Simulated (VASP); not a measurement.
KAs2: results and run times by method

The system is a crystal of composition KAs2. A run at the r²SCAN level (3 atoms, 12×12×8 k mesh) finished in 8.6 min in VASP, with 1 MPI rank on an AMD EPYC (Zen 5). Every run below took under ten minutes.

Cell: 3 atoms, space group P4/mmm, edges of 3.834, 3.834 and 5.726 Å, angles of 90°, 28.06 Å³ per atom. Single points with forces, stress and fields on a grid, run with VASP 6.6.1. Settings: a 12×12×8 k mesh; no spin polarisation.

Method  Basis                   Gap (eV)  Pressure (GPa)  Wall time  Hardware
PBE     PAW (As, K_sv), 520 eV  none      0.1             72 s       1 MPI rank, Intel Xeon 6975P-C (Granite Rapids)
r²SCAN  PAW (As, K_sv), 550 eV  none      −1.2            8.6 min    1 MPI rank, AMD EPYC (Zen 5)

No cost ratio is given, since the runs differ in hardware and settings. The time of r²SCAN includes a first step with PBE, which took 1.8 min.

Each step of the r²SCAN run was launched with:
    mpirun -np 1 vasp_std > vasp.out

Times are wall-clock times, each measured once on a shared host, where other jobs can slow it. Results belong to these settings; their convergence is not shown here.
